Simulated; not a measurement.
# CH3OSSi at 2 levels of theory: results, times and hardware

CH3OSSi (SMILES [CH2+]O[SiH]=S) has 7 atoms, and is taken here with a charge of +1 and with spin multiplicity 1. A run at the r²SCAN-D4/def2-SVP level (79 basis functions) took 1.1 s, on 1 thread of an Intel Xeon Platinum 8488C (Sapphire Rapids).

Neighbour distances include: Si–S 1.98 Å, Si–O 1.68 Å, C–O 1.23 Å, Si–H 1.44 Å. Single points, run with an electronic-structure code. Hardware for each run: 1 thread of an Intel Xeon Platinum 8488C (Sapphire Rapids).

| Method | Basis | Energy (hartree) | Wall time | Notes |
| --- | --- | --- | --- | --- |
| r²SCAN-D4 | def2-SVP (79 functions) | −802.09239 | 1.1 s | no search from other starts |
| HF | STO-3G (31 functions) | −791.51318 | 0.16 s |  |

No cost ratio is given, since the runs differ in settings.

The r²SCAN-D4/def2-SVP run was launched with `dft run input.yaml --threads 1 --pin off --max-ram 2610MiB --events-out events.jsonl --progress --plain --runs-dir runs`.

Times are wall-clock times, each measured once on a host shared with other jobs, which makes it rough. The times of the program are those of a development build of December 2026. Unless noted, its times include a search for a lower state from other starts. The results hold for the settings shown, and need not be converged.
